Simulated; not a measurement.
# Timings for C4H6AlClO2: LDA, CCSD(T) and more

C4H6AlClO2 (SMILES [CH3][Al-]1([Cl])[O]C=CC=[O+]1) has 14 atoms, and is taken here as neutral and with spin multiplicity 1. A run at the CCSD(T)/def2-TZVPP level (354 basis functions) took 11 s, on one NVIDIA H100 GPU and 2 threads of an AMD EPYC 7R13 (Zen 3).

Neighbour distances include: Al–Cl 2.12 Å, Al–O 1.83 Å, Al–C 1.93 Å, C–O 1.27 Å. Single points, run with an electronic-structure code. Each one ran with one NVIDIA H100 GPU and 2 threads of an AMD EPYC 7R13 (Zen 3).

| Method | Basis | Energy (hartree) | Correlation energy (hartree) | HOMO–LUMO gap (eV) | Dipole (D) | Wall time | Notes |
| --- | --- | --- | --- | --- | --- | --- | --- |
| LDA | def2-TZVPP (354 functions) | −1004.38431 | – | 3.00 | – | 4.8 s |  |
| revPBE-D4 | def2-TZVPP (354 functions) | −1009.23432 | – | 3.14 | – | 3.7 s |  |
| B97M-V | def2-TZVPP (354 functions) | −1009.22153 | – | 3.62 | – | 4.2 s |  |
| r²SCAN-D4 | def2-TZVPP (354 functions) | −1009.21954 | – | 3.47 | 4.97 | 2.9 s | also forces |
| HSE06-D4 | def2-TZVPP (354 functions) | −1008.79733 | – | 4.42 | – | 4.4 s |  |
| PBE0-D4 | def2-TZVPP (354 functions) | −1008.82735 | – | 5.20 | – | 3.7 s |  |
| ωB97X-V | def2-TZVPP (354 functions) | −1009.22739 | – | 9.64 | – | 7.0 s |  |
| PBE-QIDH | def2-TZVPP (354 functions) | −1008.59882 | – | – | – | 3.7 s | 16 frozen orbitals |
| MP2 | def2-QZVPP (662 functions) | −1007.93489 | −1.46640 | – | – | 9.5 s | 16 frozen orbitals |
| RPA@PBE | def2-TZVPP (354 functions) | −1008.52223 | −2.18195 | – | – | 9.0 s | 16 frozen orbitals |
| CCSD(T) | def2-TZVPP (354 functions) | −1007.90563 | −1.47102 | – | – | 11 s | 16 frozen orbitals |

No ratio to LDA/def2-TZVPP is drawn for the higher levels, because of different settings or a GPU on a shared host.

The CCSD(T)/def2-TZVPP run was launched with `dft run in.yaml --threads 2 --pin off --events-out ev --progress --plain --max-ram 32768MiB --backend cuda --devices 0, --max-vram 18GiB`.

Each time is the wall time of a single run on a shared host, where other jobs can slow it. Other jobs may have used the GPU too. The program was a development build of December 2026, and later builds may differ in speed. Unless noted, its times include a search for a lower state from other starts. The results hold for the settings shown, and need not be converged.
